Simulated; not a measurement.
# Timings for MgSi3: PBE, CCSD(T) and more

MgSi3 has 4 atoms, and is taken here with a charge of −1 and with spin multiplicity 2. A run at the CCSD(T)/def2-TZVPD level (164 basis functions) needed 85 s, on 4 threads of an Arm Neoverse V1, building on an earlier run.

Neighbour distances: Si–Si 2.24 to 2.65 Å, Mg–Si 2.57 Å. Single points, computed with an electronic-structure code. Settings: def2-TZVPD (164 functions); unrestricted; no search from other starts; started from an earlier run. Hardware for each run: 4 threads of an Arm Neoverse V1.

| Method | Energy (hartree) | Correlation energy (hartree) | Wall time | Notes |
| --- | --- | --- | --- | --- |
| PBE-D4 | −1068.03635 | – | 3.2 s |  |
| r²SCAN-D4 | −1068.47480 | – | 9.0 s |  |
| PBE0-D4 | −1068.11962 | – | 5.5 s |  |
| CCSD(T) | −1066.97085 | −0.59024 | 85 s | 16 frozen orbitals |

No ratio to PBE-D4 is drawn for r²SCAN-D4, PBE0-D4 or CCSD(T), because of different settings or a start from an earlier run. The highest filled level lies above zero in at least one run, where the extra charge is then held only by the finite basis.

The CCSD(T) run was launched with `dft run in.yaml --threads 4 --pin off --events-out ev --progress --plain --max-ram 3916MiB`.

Times are wall-clock times, each measured once on a host shared with other jobs, which makes it rough. The times of the program are those of a development build of December 2026. Results belong to these settings; their convergence is not shown here.
